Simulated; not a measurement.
# CH5FGeSe: results and run times by method

CH5FGeSe (SMILES C[Se][GeH2][F]) has 9 atoms, and is taken here as neutral and with spin multiplicity 1. A run at the CCSD(T)/def2-TZVPP level (228 basis functions) took 93 s, on 4 threads of an Intel Xeon Platinum 8581C (Emerald Rapids). Every run below took under five minutes.

Neighbour distances include: Ge–Se 2.32 Å, Ge–F 1.75 Å, C–Se 1.96 Å, Ge–H 1.53 to 1.54 Å. Single points, run with an electronic-structure code. Each run used 4 threads of an Intel Xeon Platinum 8581C (Emerald Rapids).

| Method | Basis | Energy (hartree) | Correlation energy (hartree) | HOMO–LUMO gap (eV) | Dipole (D) | Wall time | Notes |
| --- | --- | --- | --- | --- | --- | --- | --- |
| BLYP-D4 | def2-TZVPP (228 functions) | −4619.70456 | – | 4.47 | – | 1.8 s |  |
| revPBE-D4 | def2-TZVPP (228 functions) | −4619.24607 | – | 4.61 | – | 1.6 s |  |
| B97M-V | def2-TZVPP (228 functions) | −4618.77422 | – | 5.14 | – | 4.4 s |  |
| r²SCAN-D4 | def2-TZVPP (228 functions) | −4619.55035 | – | 5.10 | 2.04 | 3.1 s | also forces |
| BHLYP-D4 | def2-TZVPP (228 functions) | −4619.54733 | – | 8.50 | – | 2.6 s |  |
| HSE06-D4 | def2-TZVPP (228 functions) | −4618.94477 | – | 5.84 | – | 2.7 s |  |
| PBE0-D4 | def2-TZVPP (228 functions) | −4618.94823 | – | 6.61 | – | 2.9 s |  |
| B2PLYP | def2-TZVPP (228 functions) | −4618.79510 | – | – | – | 5.5 s | 20 frozen orbitals |
| MP2 | def2-QZVPP (442 functions) | −4617.20875 | −1.56086 | – | – | 25 s | 20 frozen orbitals |
| RPA@PBE | def2-TZVPP (228 functions) | −4616.97477 | −1.49630 | – | – | 2.9 s | 20 frozen orbitals |
| CCSD(T) | def2-TZVPP (228 functions) | −4616.56684 | −1.01537 | – | – | 93 s | 20 frozen orbitals |

On like hardware and at like settings, B2PLYP/def2-TZVPP took about 3.1 times as long as BLYP-D4/def2-TZVPP, RPA@PBE/def2-TZVPP about 1.7 times and CCSD(T)/def2-TZVPP about 53 times. No ratio to BLYP-D4/def2-TZVPP is drawn for r²SCAN-D4/def2-TZVPP or MP2/def2-QZVPP, since the runs differ in settings.

The CCSD(T)/def2-TZVPP run was launched with `dft run in.yaml --threads 4 --pin off --events-out ev --progress --plain --max-ram 10444MiB`.

Each time is the wall time of a single run on a host shared with other jobs, which makes it rough. The times of the program are those of a development build of December 2026. Unless noted, its times include a search for a lower state from other starts. Results belong to these settings; their convergence is not shown here.
